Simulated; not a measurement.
# LiAgF2 at 4 levels of theory: results, times and hardware

The system is a crystal of composition LiAgF2. A run at the HSE06 level (8 atoms, 6×6×4 k mesh) finished in 7.7 min, on 4 threads of an Intel Xeon at 2.5 GHz (Skylake/Cascade Lake). Every run below took under ten minutes.

Cell: 8 atoms, space group Cmcm, edges of 5.849, 5.849 and 5.551 Å, angles of 90°, 90° and 149.8°, 11.95 Å³ per atom. Single points with forces, stress and bands on a path, run with an electronic-structure code. Settings: no spin polarisation. Hardware for each run: 4 threads of an Intel Xeon at 2.5 GHz (Skylake/Cascade Lake).

| Method | Basis | k mesh | Gap (eV) | Pressure (GPa) | Largest force (eV/Å) | Wall time |
| --- | --- | --- | --- | --- | --- | --- |
| PBE | PAW, 420 eV | 8×8×6 | 1.42 | 4.1 | 0.037 | 14 s |
| r²SCAN | PAW, 500 eV | 8×8×6 | 1.94 | 0.0 | 0.003 | 22 s |
| HSE06 | PAW, 420 eV | 6×6×4 | 3.40 | 2.3 | 0.049 | 7.7 min |
| PBE0 | PAW, 420 eV | 6×6×4 | 4.15 | 2.1 | 0.039 | 8.1 min |

No ratio to PBE is drawn for r²SCAN, HSE06 or PBE0, since the runs differ in settings.

Starting cell: 8 atoms, space group Cmcm, edges of 5.934, 5.934 and 5.732 Å, angles of 90°, 90° and 149.6°, 12.75 Å³ per atom. Relaxation of cell and atoms, computed with an electronic-structure code. Settings: plane waves to 500 eV with PAW; an 8×8×4 k mesh; no spin polarisation. r²SCAN took 1.8 min on 4 threads of an Intel Xeon at 2.5 GHz (Skylake/Cascade Lake). Result: relaxed volume 11.95 Å³/atom, gap 1.94 eV.

The HSE06 run was launched with `dft run input.yaml --threads 4 --pin off --max-ram 5529MiB --backend cpu --events-out ev --progress --plain --runs-dir out`.

Each time is the wall time of a single run on a shared host, where other jobs can slow it. The program was a development build of December 2026, and later builds may differ in speed. Gaps are read on the k mesh, which can miss the band edges. The results hold for the settings shown, and need not be converged.
